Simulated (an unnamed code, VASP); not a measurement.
# What PBE and G₀W₀@PBE cost for MgTe

The system is a crystal of composition MgTe. A run at the G₀W₀@PBE level (4 atoms, 6×6×2 k mesh) needed 40 s in the unnamed code, on one NVIDIA H100 GPU and 2 threads of an AMD EPYC 7R13 (Zen 3).

Cell: 4 atoms, space group P6_3mc, edges of 4.520, 4.520 and 7.330 Å, angles of 90°, 90° and 120°, 32.42 Å³ per atom. Single points, run with the unnamed code. Settings: no spin polarisation.

| Method | Basis | k mesh | Gap (eV) | Pressure (GPa) | Largest force (eV/Å) | Wall time | Hardware | Notes |
| --- | --- | --- | --- | --- | --- | --- | --- | --- |
| PBE | all-electron LAPW | 4×4×2 | 2.56 | 2.5 | 0.234 | 6.7 s | 2 threads, Arm Neoverse V1 | also forces and stress |
| r²SCAN | PAW, 500 eV | 6×6×4 | 3.27 | 1.7 | 0.241 | 15 s | 1 thread, Arm Neoverse V1 | also forces and stress |
| HF | PAW, 420 eV | 4×4×2 | 9.16 | 4.2 | 0.263 | 47 s | 1 × NVIDIA H100 + 2 threads, AMD EPYC 7R13 (Zen 3) | also forces, stress and bands on a path |
| B3LYP | PAW, 420 eV | 4×4×2 | 3.87 | 2.8 | 0.243 | 26 s | 1 × NVIDIA H100 + 2 threads, AMD EPYC 7R13 (Zen 3) | also forces, stress and bands on a path |
| HSE06 | PAW, 420 eV | 4×4×2 | 3.43 | 1.7 | 0.235 | 4.1 min | 2 threads, Arm Neoverse V1 | also forces, stress and bands on a path |
| PBE0 | PAW, 420 eV | 4×4×2 | 4.09 | 1.7 | 0.235 | 10 min | 2 threads, Intel Xeon at 2.5 GHz (Skylake/Cascade Lake) | also forces, stress, bands on a path and fields on a grid |
| G₀W₀@HSE06 | PAW, 420 eV | 6×6×2 | 4.21 | – | – | 45 s | 1 × NVIDIA H100 + 2 threads, AMD EPYC 7R13 (Zen 3) | 387 empty bands; screening to 120 eV; contour deformation |
| G₀W₀@PBE | PAW, 420 eV | 6×6×2 | 3.82 | – | – | 40 s | 1 × NVIDIA H100 + 2 threads, AMD EPYC 7R13 (Zen 3) | 960 empty bands; screening to 220 eV; contour deformation |

No ratio to PBE is drawn for the higher levels, since the runs differ in hardware or settings. The 4.21 eV of G₀W₀@HSE06 is a quasiparticle gap; its starting point has 3.43 eV.

The starting cell is the same as above. Relaxations of cell and atoms, run with the unnamed code. Settings: no spin polarisation.

| Method | Basis | k mesh | Relaxed volume (Å³/atom) | Gap (eV) | Wall time | Hardware | Notes |
| --- | --- | --- | --- | --- | --- | --- | --- |
| PBE | PAW, 420 eV | 7×7×4 | 34.51 | 2.37 | 28 s | 1 thread, Intel Xeon at 2.3 GHz |  |
| r²SCAN | PAW, 500 eV | 8×8×4 | 33.80 | 3.16 | 49 s | 1 thread, Intel Xeon 6975P-C (Granite Rapids) | also fields on a grid |
| HSE06 | PAW, 420 eV | 4×4×2 | 33.81 | 3.30 | 81 s | 1 × NVIDIA H100 + 2 threads, AMD EPYC 7R13 (Zen 3) |  |

No ratio to PBE is drawn for r²SCAN or HSE06, since the runs differ in hardware and settings.

The cell is the same as at the start above. Single points with forces and stress, computed with VASP 6.6.1. Settings: no spin polarisation.

| Method | Basis | k mesh | Gap (eV) | Pressure (GPa) | Largest force (eV/Å) | Hardware | Notes |
| --- | --- | --- | --- | --- | --- | --- | --- |
| PBE | PAW (Mg, Te), 600 eV | 4×4×2 | 2.55 | 2.5 | 0.235 | 1 MPI rank, Intel Xeon Platinum 8259CL (Cascade Lake) | also fields on a grid |
| r²SCAN | PAW (Mg, Te), 520 eV | 7×7×4 | 3.26 | 1.7 | 0.242 | 1 MPI rank, Intel Xeon Platinum 8488C (Sapphire Rapids) | also bands on a path |
| HSE06 | PAW (Mg, Te), 520 eV | 4×4×2 | 3.31 | 1.5 | 0.235 | 1 × NVIDIA H100 + 1 MPI rank, AMD EPYC 7R13 (Zen 3) | also fields on a grid |
| r²SCAN50 | PAW (Mg, Te), 520 eV | 4×4×2 | 5.56 | 0.2 | 0.229 | 1 MPI rank, Intel Xeon Platinum 8559C (Emerald Rapids) | PRECFOCK = Fast; also bands on a path |

Each step of the r²SCAN50 run was launched with `mpirun -np 1 vasp_std > vasp.out`.

Each time is the wall time of a single run on a host shared with other jobs, which makes it rough. Other jobs may have used the GPU too. The times of the unnamed code are those of a development build of December 2026. Gaps are read on the k mesh, which can miss the band edges. Results belong to these settings; their convergence is not shown here.
